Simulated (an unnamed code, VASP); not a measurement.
# ScHO2 at 2 levels of theory: results, times and hardware

The system is a crystal of composition ScHO2. A relaxation of cell and atoms at the r²SCAN+rVV10 level (8 atoms, 6×6×6 k mesh) finished in 15 s in the unnamed code, on 4 threads of an Arm Neoverse V1.

Starting cell: 8 atoms, space group I4/mcm, edges of 4.289 Å, angles of 110.1°, 110.1° and 108.1°, 7.59 Å³ per atom. Relaxation of cell and atoms, run with the unnamed code. Further output: fields on a grid. Settings: plane waves to 500 eV with PAW; a 6×6×6 k mesh; no spin polarisation. r²SCAN+rVV10 took 15 s on 4 threads of an Arm Neoverse V1. Result: relaxed volume 7.65 Å³/atom, gap 0.80 eV.

The cell is the same as at the start above. Single point with forces and stress, run with VASP 6.6.1. Settings: plane waves to 600 eV with PAW (H, O, Sc_sv); a 6×6×6 k mesh; no spin polarisation; PBEsol. Result: gap 0.40 eV, pressure 1.0 GPa, largest force 0.034 eV/Å.

The r²SCAN+rVV10 run was launched with `dft run input.yaml --threads 4 --pin off --max-ram 4608MiB --backend cpu --events-out ev --progress --plain --runs-dir out`.

Times are wall-clock times, each measured once on a host shared with other jobs, which makes it rough. The unnamed code was a development build of December 2026, and later builds may differ in speed. Gaps are read on the k mesh, which can miss the band edges. The results hold for the settings shown, and need not be converged.
